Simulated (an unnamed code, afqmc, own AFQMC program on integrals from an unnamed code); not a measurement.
C2H6ClNTa: results and run times by method

C2H6ClNTa has 11 atoms, and is taken here as neutral and with spin multiplicity 4, which need not be its ground state. A run at the CCSD(T)/def2-TZVPP level (275 basis functions) took 84 s in the unnamed code, on one NVIDIA H100 GPU and 1 thread of an AMD EPYC 7R13 (Zen 3).

Neighbour distances include: Ta–Cl 2.34 Å, Ta–N 1.93 Å, Ta–C 2.15 Å, C–N 1.39 Å. Single points, computed with the unnamed code. Settings: unrestricted; core potential. Each one ran with one NVIDIA H100 GPU and 1 thread of an AMD EPYC 7R13 (Zen 3).

Method   Basis                       Energy (hartree)  Correlation energy (hartree)  Wall time  Notes
PBE      def2-TZVP (206 functions)   −651.50159        –                             19 s
r²SCAN   def2-TZVP (206 functions)   −651.76042        –                             22 s
B3LYP    def2-TZVP (206 functions)   −651.87578        –                             20 s
PBE0     def2-TZVP (206 functions)   −651.50818        –                             25 s
ωB97M-V  def2-TZVP (206 functions)   −651.64532        –                             44 s
B2PLYP   def2-TZVP (206 functions)   −651.38490        –                             23 s       12 frozen orbitals
MP2      def2-QZVPP (502 functions)  −650.58019        −0.89889                      43 s       12 frozen orbitals
CCSD(T)  def2-TZVPP (275 functions)  −650.59609        −0.93502                      84 s       12 frozen orbitals

No ratio to PBE/def2-TZVP is drawn for the higher levels, because of different settings or searches for a lower state.

The geometry is the same as above. Single point, run with afqmc (an in-house AFQMC program). Settings: def2-SVP (122 functions); unrestricted; 31 correlated electrons; integrals made beforehand. AFQMC/CISD (phaseless, with the CISD trial state; statistical error 0.82 millihartree) result: energy −650.07781 hartree.

The CCSD(T)/def2-TZVPP run was launched with:
    dft run in.yaml --threads 1 --pin off --events-out ev --progress --plain --max-ram 24576MiB --backend cuda --devices 0, --max-vram 18GiB

Each time is the wall time of a single run on a shared host, where other jobs can slow it. Other jobs may have used the GPU too. The times of the unnamed code are those of a development build of December 2026. Unless noted, its times include a search for a lower state from other starts. Results belong to these settings; their convergence is not shown here.
